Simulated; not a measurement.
# How long does CCSD(T) take for C2H7CaSn?

C2H7CaSn has 11 atoms, and is taken here with a charge of +1 and with spin multiplicity 1. A run at the CCSD(T)/def2-SVP level (113 basis functions) needed 18 s, on 2 threads of an Arm Neoverse V1. Every run below took under a minute.

Neighbour distances include: Ca–Sn 2.88 Å, Sn–C 2.49 Å, Ca–C 2.40 to 2.76 Å, C–C 1.54 Å. Single points, run with an electronic-structure code. Settings: core potential. Each one ran with 2 threads of an Arm Neoverse V1.

| Method | Basis | Energy (hartree) | Correlation energy (hartree) | Wall time | Notes |
| --- | --- | --- | --- | --- | --- |
| MP2 | def2-TZVPP (246 functions) | −970.61142 | −0.88879 | 9.6 s | 11 frozen orbitals |
| CCSD(T) | def2-SVP (113 functions) | −970.14360 | −0.60185 | 18 s | 11 frozen orbitals |

No cost ratio is given, since the runs differ in settings.

The CCSD(T)/def2-SVP run was launched with `dft run input.yaml --threads 2 --pin off --max-ram 4350MiB --events-out events.jsonl --progress --plain --runs-dir runs`.

Times are wall-clock times, each measured once on a shared host, where other jobs can slow it. The program was a development build of December 2026, and later builds may differ in speed. Unless noted, its times include a search for a lower state from other starts. Results belong to these settings; their convergence is not shown here.
